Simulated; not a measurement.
# How long does r²SCAN take for Si3H6O?

Si3H6O (SMILES O=[SiH][SiH2][SiH3]) has 10 atoms, and is taken here as neutral and with spin multiplicity 1. A run at the r²SCAN-D4/def2-SVP level (98 basis functions) finished in 3.9 s, on 2 threads of an AMD EPYC (Zen 3).

Neighbour distances: Si–Si 2.31 to 2.32 Å, Si–O 1.51 Å, Si–H 1.46 to 1.48 Å. Single points, computed with an electronic-structure code. Each one ran with 2 threads of an AMD EPYC (Zen 3).
- r²SCAN-D4 (def2-SVP, 98 functions; no search from other starts): 3.9 s; energy −946.83146 hartree
- HF (STO-3G, 38 functions): 0.72 s; energy −934.08938 hartree

No cost ratio is given, since the runs differ in settings.

The r²SCAN-D4/def2-SVP run was launched with `dft run input.yaml --threads 2 --pin off --max-ram 4350MiB --events-out events.jsonl --progress --plain --runs-dir runs`.

Times are wall-clock times, each measured once on a shared host, where other jobs can slow it. The times of the program are those of a development build of December 2026. Unless noted, its times include a search for a lower state from other starts. The results hold for the settings shown, and need not be converged.
